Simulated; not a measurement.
What LDA and CCSD(T) cost for C5H14Si

C5H14Si (SMILES CC(C)(C)C[SiH3]) has 20 atoms, and is taken here as neutral and with spin multiplicity 1. A run at the CCSD(T)/def2-TZVPP level (393 basis functions) finished in 20 s, on one NVIDIA H100 GPU and 2 threads of an AMD EPYC 7R13 (Zen 3). Every run below took under a minute.

Neighbour distances: Si–C 1.88 Å, C–C 1.53 to 1.54 Å, Si–H 1.49 Å, C–H 1.09 to 1.10 Å. Single points, computed with an electronic-structure code. Hardware for each run: one NVIDIA H100 GPU and 2 threads of an AMD EPYC 7R13 (Zen 3).

Method      Basis                       Energy (hartree)  Correlation energy (hartree)  HOMO–LUMO gap (eV)  Dipole (D)  Wall time  Notes
LDA         def2-TZVPP (393 functions)  −485.45943        –                             6.85                –           4.9 s
BLYP-D4     def2-TZVPP (393 functions)  −488.43171        –                             6.94                –           4.1 s
B97M-V      def2-TZVPP (393 functions)  −488.47431        –                             7.45                –           7.0 s
r²SCAN-D4   def2-TZVPP (393 functions)  −488.38648        –                             7.75                0.99        7.0 s      also forces
HSE06-D4    def2-TZVPP (393 functions)  −488.15703        –                             8.27                –           5.0 s
PBE0-D4     def2-TZVPP (393 functions)  −488.17825        –                             9.04                –           4.3 s
r²SCANh-D4  def2-TZVPP (393 functions)  −488.38022        –                             8.47                –           7.5 s
PBE-QIDH    def2-TZVPP (393 functions)  −488.05924        –                             –                   –           9.5 s      10 frozen orbitals
MP2         def2-QZVPP (775 functions)  −487.61450        −1.08821                      –                   –           12 s       10 frozen orbitals
RPA@PBE     def2-TZVPP (393 functions)  −488.22099        −1.77725                      –                   –           7.5 s      10 frozen orbitals
CCSD(T)     def2-TZVPP (393 functions)  −487.65212        −1.14423                      –                   –           20 s       10 frozen orbitals

No ratio to LDA/def2-TZVPP is drawn for the higher levels, because of different settings or a GPU on a shared host.

The CCSD(T)/def2-TZVPP run was launched with:
    dft run in.yaml --threads 2 --pin off --events-out ev --progress --plain --max-ram 32768MiB --backend cuda --devices 0, --max-vram 18GiB

Times are wall-clock times, each measured once on a host shared with other jobs, which makes it rough. Other jobs may have used the GPU too. The program was a development build of December 2026, and later builds may differ in speed. Unless noted, its times include a search for a lower state from other starts. The results hold for the settings shown, and need not be converged.
